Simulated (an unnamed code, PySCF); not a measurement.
# What r²SCAN and CCSD(T) cost for C4H6O2

C4H6O2 (SMILES CC=COC=O) has 12 atoms, and is taken here as neutral and with spin multiplicity 1. A run at the CCSD(T)/def2-SVP level (114 basis functions) needed 13 s in the unnamed code, on 4 threads of an Arm Neoverse V1.

Neighbour distances: C–O 1.21 to 1.39 Å, C–C 1.34 to 1.50 Å, C–H 1.10 to 1.12 Å. Single points, computed with the unnamed code. Each run used 4 threads of an Arm Neoverse V1.

| Method | Basis | Energy (hartree) | Correlation energy (hartree) | Wall time | Notes |
| --- | --- | --- | --- | --- | --- |
| MP2 | def2-TZVPP (270 functions) | −305.90638 | −1.11522 | 5.1 s | 6 frozen orbitals |
| CCSD(T) | def2-SVP (114 functions) | −305.41341 | −0.97640 | 13 s | 6 frozen orbitals |

No ratio is drawn from the two times, since the runs differ in settings.

Another geometry was used too. Neighbour distances: C–O 1.20 to 1.39 Å, C–C 1.32 to 1.49 Å, C–H 1.08 to 1.10 Å. Single point, computed with PySCF 2.14.0 (with in-house routines). Settings: def2-TZVP (222 functions); density fitting; PBE0-D3(BJ). Result: energy −306.24241 hartree, HOMO–LUMO gap 6.77 eV, dipole 2.24 D.

Neighbour distances: C–O 1.20 to 1.39 Å, C–C 1.32 to 1.49 Å, C–H 1.08 to 1.10 Å. Single point, run with the unnamed code. Settings: def2-SVP (114 functions); no search from other starts. r²SCAN-D4 took 1.4 s on 4 threads of an Arm Neoverse V1. Result: energy −306.06586 hartree.

The CCSD(T)/def2-SVP run was launched with `dft run input.yaml --threads 4 --pin off --max-ram 8700MiB --events-out events.jsonl --progress --plain --runs-dir runs`.

Each time is the wall time of a single run on a shared host, where other jobs can slow it. The times of the unnamed code are those of a development build of December 2026. Unless noted, its times include a search for a lower state from other starts. The results hold for the settings shown, and need not be converged.
